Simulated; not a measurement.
# How long does r²SCAN take for KHfO2?

The system is a crystal of composition KHfO2. A run at the r²SCAN level (4 atoms, 12×10×6 k mesh) took 81 s, on 1 thread of an Intel Xeon at 2.5 GHz (Skylake/Cascade Lake).

Starting cell: 4 atoms, space group Pmmm, edges of 3.089, 3.556 and 6.257 Å, angles of 90°, 17.18 Å³ per atom. Relaxation of cell and atoms, run with an electronic-structure code. Settings: plane waves to 420 eV with PAW; a 12×10×6 k mesh; no spin polarisation. PBE took 4.2 min on 1 thread of an Intel Xeon at 2.5 GHz (Skylake/Cascade Lake). Result: relaxed volume 17.03 Å³/atom, no gap.

Another cell: 4 atoms, space group Pmmm, edges of 3.104, 3.478 and 6.310 Å, angles of 90°, 17.03 Å³ per atom. Single point with forces and stress, run with an electronic-structure code. Settings: plane waves to 500 eV with PAW; a 12×10×6 k mesh; no spin polarisation. r²SCAN took 81 s on 1 thread of an Intel Xeon at 2.5 GHz (Skylake/Cascade Lake). Result: no gap, pressure −3.0 GPa, largest force 0.243 eV/Å.

The r²SCAN run was launched with `dft run input.yaml --threads 1 --pin off --max-ram 2560MiB --backend cpu --events-out ev --progress --plain --runs-dir out`.

Times are wall-clock times, each measured once on a host shared with other jobs, which makes it rough. The times of the program are those of a development build of December 2026. Results belong to these settings; their convergence is not shown here.
